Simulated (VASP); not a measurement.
# ThPb: results and run times by method

The system is a crystal of composition ThPb. A run at the r²SCAN level (2 atoms, 10×10×8 k mesh) took 11 min in VASP, with 1 MPI rank on an AMD EPYC (Zen 5).

Cell: 2 atoms, space group P4/mmm, edges of 3.645, 3.645 and 4.554 Å, angles of 90°, 30.26 Å³ per atom. Single points with forces and stress, computed with VASP 6.6.1. Settings: plane waves to 500 eV with PAW (Pb_d, Th); a 10×10×8 k mesh; no spin polarisation. Each one ran with 1 MPI rank on an AMD EPYC (Zen 5).
- PBE: 99 s; no gap, pressure 0.0 GPa
- PBEsol: 1.7 min; no gap, pressure −3.2 GPa

Another cell: 2 atoms, space group P4/mmm, edges of 3.635, 3.635 and 4.550 Å, angles of 90°, 30.06 Å³ per atom. Single point with forces and stress, computed with VASP 6.6.1. Settings: plane waves to 800 eV with PAW (Pb_d, Th); a 10×10×8 k mesh; no spin polarisation. r²SCAN took 11 min with 1 MPI rank on an AMD EPYC (Zen 5). Result: no gap, pressure 0.1 GPa.

The time of r²SCAN includes a first step with PBE, which took 2.3 min.

Each step of the r²SCAN run was launched with `mpirun -np 1 vasp_std > vasp.out`.

Times are wall-clock times, each measured once on a host shared with other jobs, which makes it rough. Results belong to these settings; their convergence is not shown here.
